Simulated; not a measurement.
# Timings for Li5: PBE, PBE0 and more

Li5 has 5 atoms, and is taken here with a charge of +1 and with spin multiplicity 3, which need not be its ground state. A run at the PBE0/def2-TZVP level (70 basis functions) took 0.75 s, on 4 threads of an Intel Xeon Platinum 8488C (Sapphire Rapids). Every run below took under ten seconds.

Neighbour distances: Li–Li 2.71 to 3.11 Å. Single points, computed with an electronic-structure code. Settings: def2-TZVP (70 functions); unrestricted; no search from other starts. Each one ran with 4 threads of an Intel Xeon Platinum 8488C (Sapphire Rapids).
- PBE (started from an earlier run): 0.60 s; energy −37.26805 hartree
- r²SCAN (started from an earlier run): 1.1 s; energy −37.35757 hartree
- PBE0: 0.75 s; energy −37.28999 hartree

No ratio to PBE is drawn for r²SCAN or PBE0, because of different settings or a start from an earlier run.

The PBE0 run was launched with `dft run in.yaml --threads 4 --pin off --events-out ev --progress --plain --max-ram 3916MiB`.

Each time is the wall time of a single run on a shared host, where other jobs can slow it. The times of the program are those of a development build of December 2026. The results hold for the settings shown, and need not be converged.
